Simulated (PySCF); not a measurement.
# The cost of calculations on CH3AlClFS

CH3AlClFS (SMILES C[S][Al]([F])[Cl]) has 8 atoms, and is taken here as neutral and with spin multiplicity 1. A run at the MP2/3-21G level (63 basis functions) finished in 6.3 s in PySCF, on 1 thread of an Intel Xeon at 2.7 GHz. Every run below took under a minute.

Neighbour distances include: Al–Cl 2.08 Å, Al–S 2.15 Å, C–S 1.83 Å, Al–F 1.64 Å. Single points with forces, run with PySCF 2.14.0. Hardware for each run: 1 thread of an Intel Xeon at 2.7 GHz.
- BLYP (cc-pVDZ, 97 functions): 45 s; energy −1240.71591 hartree, HOMO–LUMO gap 4.58 eV, dipole 1.95 D
- HF (def2-SVP, 97 functions): 9.6 s; energy −1237.74088 hartree, HOMO–LUMO gap 12.58 eV, dipole 1.92 D
- B3LYP (6-31G*, 93 functions; Cartesian functions): 56 s; energy −1240.76210 hartree, HOMO–LUMO gap 6.12 eV, dipole 2.18 D
- PBE0 (def2-SVP, 97 functions): 33 s; energy −1239.76071 hartree, HOMO–LUMO gap 6.79 eV, dipole 1.90 D
- MP2 (3-21G, 63 functions; 17 frozen orbitals): 6.3 s; energy −1232.27950 hartree, correlation energy −0.33853 hartree

On like hardware and at like settings, PBE0/def2-SVP took about 3.4 times as long as HF/def2-SVP. No ratio to HF/def2-SVP is drawn for B3LYP/6-31G* or MP2/3-21G, since the runs differ in settings.

The MP2/3-21G run was launched with `OMP_NUM_THREADS=1 python input.py`.

Times are wall-clock times, each measured once on a host shared with other jobs, which makes it rough. Results belong to these settings; their convergence is not shown here.
